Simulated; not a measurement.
# The cost of calculations on W17BiS35

The system is a supercell of composition W17BiS35 with a charge of +1 per cell. A run at the HSE06 level (53 atoms, 1×1×1 shifted k mesh) took 66 s, on one NVIDIA H100 GPU and 2 threads of an AMD EPYC 7R13 (Zen 3), building on an earlier run. Every run below took under five minutes.

Cell: 53 atoms, edges of 9.381, 9.381 and 12.165 Å, angles of 90°, 90° and 120°, 17.49 Å³ per atom. Single points with forces, computed with an electronic-structure code. Settings: a 1×1×1 shifted k mesh; spin-polarised; total moment held. Each run used one NVIDIA H100 GPU and 2 threads of an AMD EPYC 7R13 (Zen 3).

| Method | Basis | Gap (eV) | Largest force (eV/Å) | Net moment (μB) | Wall time | Notes |
| --- | --- | --- | --- | --- | --- | --- |
| LDA | PAW (an earlier set), 420 eV | none | 0.474 | 2.00 | 4.9 s |  |
| PBE | PAW (an earlier set), 550 eV | 0.05 | 0.018 | 2.00 | 3.7 s |  |
| r²SCAN | PAW (an earlier set), 500 eV | 0.24 | 0.350 | 2.00 | 7.7 s |  |
| HSE06 | PAW (an earlier set), 420 eV | – | 0.589 | – | 66 s | started from an earlier run; also populations, field gradients and analysis of states |

No ratio to PBE is drawn for r²SCAN or HSE06, since the runs differ in settings. At one k point in this cell, the results of HSE06 may be off.

Each time is the wall time of a single run on a shared host, where other jobs can slow it. Other jobs may have used the GPU too. The times of the program are those of a development build of December 2026. With spin, its times can include a search for a lower state. Gaps lie between the cell's highest filled and lowest empty level on the k mesh. The 1×1×1 mesh is coarse, and a denser one would cost more. Results belong to these settings; their convergence is not shown here.
